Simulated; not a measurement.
# What HF and r²SCAN cost for CClF3Si

CClF3Si (SMILES F[C+]=[Si-](F)(F)Cl) has 6 atoms, and is taken here as neutral and with spin multiplicity 1. A run at the r²SCAN-D4/def2-SVP level (92 basis functions) took 2.5 s, on 1 thread of an Intel Xeon Platinum 8259CL (Cascade Lake).

Neighbour distances: Si–Cl 1.98 Å, Si–F 1.60 Å, Si–C 1.90 Å, C–F 1.30 Å. Single points, run with an electronic-structure code. Each one ran with 1 thread of an Intel Xeon Platinum 8259CL (Cascade Lake).
- r²SCAN-D4 (def2-SVP, 92 functions; no search from other starts): 2.5 s; energy −1086.65098 hartree, HOMO–LUMO gap 1.08 eV
- HF (STO-3G, 38 functions): 0.42 s; energy −1071.66763 hartree

No ratio is drawn from the two times, since the runs differ in settings.

The r²SCAN-D4/def2-SVP run was launched with `dft run input.yaml --threads 1 --pin off --max-ram 2610MiB --events-out events.jsonl --progress --plain --runs-dir runs`.

Each time is the wall time of a single run on a host shared with other jobs, which makes it rough. The program was a development build of December 2026, and later builds may differ in speed. Unless noted, its times include a search for a lower state from other starts. The results hold for the settings shown, and need not be converged.
